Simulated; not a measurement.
# What PBE and CCSD(T) cost for SiH2F4

SiH2F4 has 7 atoms, and is taken here as neutral and with spin multiplicity 1. A run at the CCSD(T)/def2-TZVPP level (194 basis functions) took 86 s, on 4 threads of an Intel Xeon at 2.5 GHz. Every run below took under five minutes.

Neighbour distances: Si–F 1.57 to 1.59 Å, Si–H 1.46 Å, F–H 0.92 Å. No bond of normal length joins SiHF3 and HF, which come within 1.97 Å. The geometry need not be a minimum. Single points, computed with an electronic-structure code. Each one ran with 4 threads of an Intel Xeon at 2.5 GHz.

| Method | Basis | Energy (hartree) | Correlation energy (hartree) | HOMO–LUMO gap (eV) | Wall time | Notes |
| --- | --- | --- | --- | --- | --- | --- |
| LDA | def2-TZVPP (194 functions) | −686.76220 | – | – | 1.3 s |  |
| PBE-D4 | def2-TZVPP (194 functions) | −689.94031 | – | – | 2.0 s |  |
| B97M-V | def2-TZVPP (194 functions) | −690.25029 | – | – | 7.0 s |  |
| r²SCAN-D4 | def2-TZVPP (194 functions) | −690.28485 | – | – | 3.7 s |  |
| HF | STO-3G (31 functions) | −678.93332 | – | – | 0.25 s |  |
| B3LYP-D4 | def2-TZVPP (194 functions) | −690.50173 | – | – | 3.1 s |  |
| PBE0-D4 | def2-TZVPP (194 functions) | −689.96897 | – | 12.06 | 3.0 s |  |
| ωB97M-V | def2-TZVPP (194 functions) | −690.35698 | – | – | 7.5 s |  |
| B2PLYP | def2-TZVPP (194 functions) | −690.15168 | – | – | 6.5 s | 9 frozen orbitals |
| MP2 | def2-QZVPP (358 functions) | −689.54238 | −1.24526 | – | 18 s | 9 frozen orbitals |
| RPA@PBE | def2-TZVPP (194 functions) | −689.91060 | −1.70717 | – | 4.8 s | 9 frozen orbitals |
| CCSD(T) | def2-TZVPP (194 functions) | −689.44341 | −1.17564 | – | 86 s | 9 frozen orbitals |

With matching settings and hardware, B2PLYP/def2-TZVPP took about 3.3 times as long as PBE-D4/def2-TZVPP, RPA@PBE/def2-TZVPP about 2.4 times and CCSD(T)/def2-TZVPP about 43 times. No ratio to PBE-D4/def2-TZVPP is drawn for MP2/def2-QZVPP, since the runs differ in settings.

The CCSD(T)/def2-TZVPP run was launched with `dft run in.yaml --threads 4 --pin off --events-out ev --progress --plain --max-ram 9574MiB`.

Times are wall-clock times, each measured once on a shared host, where other jobs can slow it. The program was a development build of December 2026, and later builds may differ in speed. Unless noted, its times include a search for a lower state from other starts. Results belong to these settings; their convergence is not shown here.
